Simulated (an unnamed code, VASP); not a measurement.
# What r²SCAN cost for LuP3Te

The system is a crystal of composition LuP3Te. A relaxation of cell and atoms at the r²SCAN+rVV10 level (10 atoms, 4×4×4 k mesh) took 2.0 min in the unnamed code, on 4 threads of an Arm Neoverse V2.

Starting cell: 10 atoms, space group R3c, edges of 7.146 Å, angles of 55.3°, 22.98 Å³ per atom. Relaxation of cell and atoms, run with the unnamed code. Settings: plane waves to 500 eV with PAW; a 4×4×4 k mesh; no spin polarisation. r²SCAN+rVV10 took 2.0 min on 4 threads of an Arm Neoverse V2. Result: relaxed volume 23.69 Å³/atom, no gap.

The cell is the same as at the start above. Single point with forces and stress, computed with VASP 6.6.1. Settings: plane waves to 600 eV with PAW (Lu, P, Te); a 4×4×4 k mesh; no spin polarisation; PBEsol. Result: no gap, pressure 0.1 GPa, largest force 0.034 eV/Å.

The r²SCAN+rVV10 run was launched with `dft run input.yaml --threads 4 --pin off --max-ram 4608MiB --backend cpu --events-out ev --progress --plain --runs-dir out`.

Times are wall-clock times, each measured once on a shared host, where other jobs can slow it. The times of the unnamed code are those of a development build of December 2026. Results belong to these settings; their convergence is not shown here.
